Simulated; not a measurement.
How long does CCSD(T) take for C5HF7?

C5HF7 (SMILES FC1=C(F)C(F)(F)C(F)C1(F)F) has 13 atoms, and is taken here as neutral and with spin multiplicity 1. A run at the CCSD(T)/def2-TZVPP level (386 basis functions) needed 30 s, on one NVIDIA H100 GPU and 4 threads of an AMD EPYC 7R13 (Zen 3).

Neighbour distances: C–F 1.31 to 1.35 Å, C–C 1.33 to 1.54 Å, C–H 1.09 Å. Single points, computed with an electronic-structure code. Hardware for each run: one NVIDIA H100 GPU and 4 threads of an AMD EPYC 7R13 (Zen 3).

Method      Basis                       Energy (hartree)  Correlation energy (hartree)  HOMO–LUMO gap (eV)  Dipole (D)  Wall time  Notes
BLYP-D4     def2-TZVPP (386 functions)  −890.28033        –                             5.37                –           4.5 s
revPBE-D4   def2-TZVPP (386 functions)  −890.11881        –                             5.41                –           3.1 s
B97M-V      def2-TZVPP (386 functions)  −890.12945        –                             6.04                –           5.5 s
r²SCAN-D4   def2-TZVPP (386 functions)  −889.99006        –                             5.85                1.37        4.1 s      also forces
HSE06-D4    def2-TZVPP (386 functions)  −889.46609        –                             6.99                –           2.8 s
PBE0-D4     def2-TZVPP (386 functions)  −889.50383        –                             7.78                –           3.4 s
r²SCAN0-D4  def2-TZVPP (386 functions)  −889.86998        –                             8.08                –           5.5 s
B2PLYP      def2-TZVPP (386 functions)  −889.84004        –                             –                   –           6.0 s      12 frozen orbitals
MP2         def2-QZVPP (714 functions)  −889.06684        −2.70915                      –                   –           7.0 s      12 frozen orbitals
RPA@PBE     def2-TZVPP (386 functions)  −889.90647        −3.73808                      –                   –           3.8 s      12 frozen orbitals
CCSD(T)     def2-TZVPP (386 functions)  −888.91479        −2.59438                      –                   –           30 s       12 frozen orbitals

No ratio to BLYP-D4/def2-TZVPP is drawn for the higher levels, because of different settings or a GPU on a shared host.

The CCSD(T)/def2-TZVPP run was launched with:
    dft run in.yaml --threads 4 --pin off --events-out ev --progress --plain --max-ram 66560MiB --backend cuda --devices 0, --max-vram 37GiB

Times are wall-clock times, each measured once on a host shared with other jobs, which makes it rough. Other jobs may have used the GPU too. The times of the program are those of a development build of December 2026. Unless noted, its times include a search for a lower state from other starts. The results hold for the settings shown, and need not be converged.
